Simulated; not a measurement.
# AlH5S at 15 levels of theory: results, times and hardware

AlH5S has 7 atoms, and is taken here with a charge of −1 and with spin multiplicity 2. A run at the full CI/STO-3G level (23 basis functions) needed 23 s, on 1 thread of an Arm Neoverse V2. Every run below took under a minute.

Neighbour distances: Al–S 2.47 Å, S–H 1.33 Å, Al–H 1.56 to 1.58 Å. Single points, computed with an electronic-structure code. Settings: STO-3G (23 functions); unrestricted. Hardware for each run: 1 thread of an Arm Neoverse V2.

| Method | Energy (hartree) | Correlation energy (hartree) | Wall time | Notes |
| --- | --- | --- | --- | --- |
| PBE | −635.58320 | – | 4.8 s |  |
| revPBE | −635.80530 | – | 5.1 s |  |
| r²SCAN | −635.88348 | – | 13 s |  |
| HF | −634.68297 | – | 0.24 s |  |
| B3LYP | −635.94612 | – | 5.1 s |  |
| HSE06 | −635.65897 | – | 5.4 s |  |
| PBE0 | −635.67280 | – | 4.8 s |  |
| B2PLYP | −635.58966 | – | 4.5 s | 10 frozen orbitals |
| MP2 | −634.74106 | −0.05809 | 0.26 s | 10 frozen orbitals |
| RPA@PBE | −634.84992 | −0.20424 | 6.3 s | 10 frozen orbitals |
| CCSD(T) | −634.77142 | −0.08845 | 0.38 s | 10 frozen orbitals |
| CCSDT | −634.77172 | −0.08876 | 0.92 s | 10 frozen orbitals |
| CCSDT(Q) | −634.77170 | −0.08874 | 1.2 s | 10 frozen orbitals |
| CCSDTQ | −634.77170 | −0.08873 | 44 s | 10 frozen orbitals |
| full CI | −634.77170 | – | 23 s | 10 frozen orbitals |

No ratio to PBE is drawn for the higher levels, because of different settings or searches for a lower state. CCSDTQ lies 0.28 millihartree below CCSD(T).

The full CI run was launched with `dft run job.yaml --threads 1 --pin off --max-ram 2610MiB --events-out events.jsonl --progress --plain --runs-dir runs`.

Times are wall-clock times, each measured once on a host shared with other jobs, which makes it rough. The program was a development build of December 2026, and later builds may differ in speed. Unless noted, its times include a search for a lower state from other starts. The results hold for the settings shown, and need not be converged.
